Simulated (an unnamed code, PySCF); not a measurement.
CH9ClSi3 at 4 levels of theory: results, times and hardware

CH9ClSi3 (SMILES C[SiH2][SiH2][SiH2]Cl) has 14 atoms, and is taken here as neutral and with spin multiplicity 1. A run at the CCSD(T)/def2-SVP level (131 basis functions) took 6.3 s in the unnamed code, on 2 threads of an Intel Xeon 6975P-C (Granite Rapids).

Neighbour distances include: Si–Cl 2.10 Å, Si–Si 2.35 to 2.36 Å, Si–C 1.89 Å, Si–H 1.50 to 1.51 Å. Single points, run with the unnamed code. Each run used 2 threads of an Intel Xeon 6975P-C (Granite Rapids).

Method   Basis                       Energy (hartree)  Correlation energy (hartree)  Wall time  Notes
MP2      def2-TZVPP (325 functions)  −1370.26525       −0.74514                      7.8 s      21 frozen orbitals
CCSD(T)  def2-SVP (131 functions)    −1369.69306       −0.68280                      6.3 s      21 frozen orbitals

No ratio is drawn from the two times, since the runs differ in settings.

Another geometry was used too. Neighbour distances include: Si–Cl 2.04 Å, Si–Si 2.32 to 2.33 Å, Si–C 1.90 Å, Si–H 1.46 to 1.47 Å. NMR calculation with field gradients and fields on a grid, run with PySCF 2.14.0 (with in-house routines). Settings: pcSseg-1 (158 functions); density fitting; PBE0. Result: mean C shielding 195.3 ppm, mean H shielding 28.69 ppm, HOMO–LUMO gap 7.38 eV.

Another geometry was used too. Neighbour distances include: Si–Cl 2.03 Å, Si–Si 2.32 Å, Si–C 1.90 Å, Si–H 1.46 to 1.47 Å. Single point, computed with the unnamed code. Settings: def2-SVP (131 functions); no search from other starts. r²SCAN-D4 took 1.3 s on 2 threads of an Intel Xeon 6975P-C (Granite Rapids). Result: energy −1371.66104 hartree, HOMO–LUMO gap 5.84 eV.

The CCSD(T)/def2-SVP run was launched with:
    dft run input.yaml --threads 2 --pin off --max-ram 5220MiB --events-out events.jsonl --progress --plain --runs-dir runs

Each time is the wall time of a single run on a shared host, where other jobs can slow it. The unnamed code was a development build of December 2026, and later builds may differ in speed. Unless noted, its times include a search for a lower state from other starts. Results belong to these settings; their convergence is not shown here.
